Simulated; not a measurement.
# How long does r²SCAN take for C5H9FO?

C5H9FO (SMILES CC1(CF)CCO1) has 16 atoms, and is taken here as neutral and with spin multiplicity 1. A run at the r²SCAN-D4/def2-SVP level (143 basis functions) needed 1.8 s, on 4 threads of an Arm Neoverse V1. Every run below took under ten seconds.

Neighbour distances: C–F 1.37 Å, C–O 1.43 to 1.44 Å, C–C 1.52 to 1.54 Å, C–H 1.09 Å. Single points, computed with an electronic-structure code. Each one ran with 4 threads of an Arm Neoverse V1.

| Method | Basis | Energy (hartree) | Wall time | Notes |
| --- | --- | --- | --- | --- |
| r²SCAN-D4 | def2-SVP (143 functions) | −370.49722 | 1.8 s | no search from other starts |
| HF | STO-3G (44 functions) | −364.14596 | 0.18 s |  |

No ratio is drawn from the two times, since the runs differ in settings.

The r²SCAN-D4/def2-SVP run was launched with `dft run input.yaml --threads 4 --pin off --max-ram 7830MiB --events-out events.jsonl --progress --plain --runs-dir runs`.

Times are wall-clock times, each measured once on a host shared with other jobs, which makes it rough. The times of the program are those of a development build of December 2026. Unless noted, its times include a search for a lower state from other starts. The results hold for the settings shown, and need not be converged.
